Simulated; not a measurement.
# How long does r²SCAN take for Co12AlSi24?

The system is a supercell of composition Co12AlSi24. A run at the r²SCAN level (37 atoms, 3×3×2 k mesh) finished in 51 s, on 8 threads of an Intel Xeon Platinum 8259CL (Cascade Lake). Every run below took under a minute.

Cell: 37 atoms, edges of 7.581, 7.581 and 11.371 Å, angles of 60°, 12.49 Å³ per atom. Single points with forces, run with an electronic-structure code. Settings: a 3×3×2 k mesh; no spin polarisation. Hardware for each run: 8 threads of an Intel Xeon Platinum 8259CL (Cascade Lake).
- LDA (plane waves to 420 eV with PAW (an earlier set)): 18 s; no gap, largest force 0.056 eV/Å
- PBEsol (plane waves to 420 eV with PAW (an earlier set)): 19 s; no gap, largest force 0.032 eV/Å
- r²SCAN (plane waves to 500 eV with PAW (an earlier set)): 51 s; no gap, largest force 0.086 eV/Å

No ratio to LDA is drawn for r²SCAN, since the runs differ in settings.

The r²SCAN run was launched with `dft run input.yaml --threads 8 --pin off --max-ram 19783MiB --backend cpu --events-out ev --progress --plain --runs-dir out`.

Each time is the wall time of a single run on a host shared with other jobs, which makes it rough. The times of the program are those of a development build of December 2026. Results belong to these settings; their convergence is not shown here.
